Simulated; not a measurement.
# How long does r²SCAN take for Cr4GeS2?

The system is a crystal of composition Cr4GeS2. A run at the r²SCAN level (7 atoms, 6×6×6 k mesh) took 2.9 min, on 1 thread of an AMD EPYC 9R45 (Zen 5).

Cell: 7 atoms, space group P-3m1, edges of 4.938, 4.938 and 5.430 Å, angles of 90°, 90° and 120°, 16.38 Å³ per atom. Single points with forces, stress and populations, run with an electronic-structure code. Settings: spin-polarised. Hardware for each run: 1 thread of an AMD EPYC 9R45 (Zen 5).

| Method | Basis | k mesh | Gap (eV) | Pressure (GPa) | Largest force (eV/Å) | Net moment (μB) | Wall time |
| --- | --- | --- | --- | --- | --- | --- | --- |
| PBE | PAW, 420 eV | 6×6×4 | none | 0.1 | 0.021 | 4.53 | 10 s |
| r²SCAN | PAW, 500 eV | 6×6×6 | none | 10.0 | 0.404 | 11.16 | 2.9 min |

No ratio is drawn from the two times, since the runs differ in settings.

The r²SCAN run was launched with `dft run input.yaml --threads 1 --pin off --max-ram 2560MiB --backend cpu --events-out ev --progress --plain --runs-dir out`.

Times are wall-clock times, each measured once on a shared host, where other jobs can slow it. The program was a development build of December 2026, and later builds may differ in speed. With spin, its times can include a search for a lower state. Some runs may not have reached the lowest state. The results hold for the settings shown, and need not be converged.
